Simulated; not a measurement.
# The cost of calculations on C3H5Zn

C3H5Zn has 9 atoms, and is taken here as neutral and with spin multiplicity 2. A run at the r²SCAN-D4/def2-SVP level (98 basis functions) finished in 5.1 s, on 2 threads of an Intel Xeon at 2.5 GHz (Skylake/Cascade Lake). Every run below took under a minute.

Neighbour distances: Zn–C 1.98 Å, C–C 1.37 to 1.38 Å, Zn–H 1.53 Å, C–H 1.07 to 1.09 Å. Single points, run with an electronic-structure code. Settings: unrestricted. Each one ran with 2 threads of an Intel Xeon at 2.5 GHz (Skylake/Cascade Lake).

| Method | Basis | Energy (hartree) | Wall time | Notes |
| --- | --- | --- | --- | --- |
| r²SCAN-D4 | def2-SVP (98 functions) | −1896.20357 | 5.1 s | no search from other starts |
| HF | STO-3G (38 functions) | −1872.45529 | 19 s |  |

No cost ratio is given, since the runs differ in settings. ⟨S²⟩ of the unrestricted determinant reaches 3.04, against 0.75 for a pure spin state.

The r²SCAN-D4/def2-SVP run was launched with `dft run input.yaml --threads 2 --pin off --max-ram 4350MiB --events-out events.jsonl --progress --plain --runs-dir runs`.

Times are wall-clock times, each measured once on a shared host, where other jobs can slow it. The times of the program are those of a development build of December 2026. Unless noted, its times include a search for a lower state from other starts. Results belong to these settings; their convergence is not shown here.
